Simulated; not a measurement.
# The cost of calculations on C4H4F2S

C4H4F2S (SMILES FC1C=CSC1F) has 11 atoms, and is taken here as neutral and with spin multiplicity 3, which need not be its ground state. A run at the PBE0/def2-SVPD level (185 basis functions) took 14 s, on 2 threads of an Arm Neoverse V1. Every run below took under a minute.

Neighbour distances: C–S 1.77 to 1.84 Å, C–F 1.37 to 1.39 Å, C–C 1.34 to 1.54 Å, C–H 1.09 to 1.10 Å. Single point, computed with an electronic-structure code. Settings: def2-SVPD (185 functions); unrestricted. PBE0 took 14 s on 2 threads of an Arm Neoverse V1. Result: energy −751.67745 hartree.

Another geometry was used too. Neighbour distances: C–S 1.74 to 1.83 Å, C–F 1.37 to 1.38 Å, C–C 1.33 to 1.54 Å, C–H 1.07 to 1.10 Å. Single point, computed with an electronic-structure code. Settings: def2-SVP (122 functions); unrestricted; no search from other starts. r²SCAN-D4 took 6.0 s on 2 threads of an Arm Neoverse V1. Result: energy −751.94806 hartree.

The PBE0/def2-SVPD run was launched with `dft run input.yaml --threads 2 --pin off --max-ram 4350MiB --events-out events.jsonl --progress --plain --runs-dir runs`.

Times are wall-clock times, each measured once on a shared host, where other jobs can slow it. The program was a development build of December 2026, and later builds may differ in speed. Unless noted, its times include a search for a lower state from other starts. The results hold for the settings shown, and need not be converged.
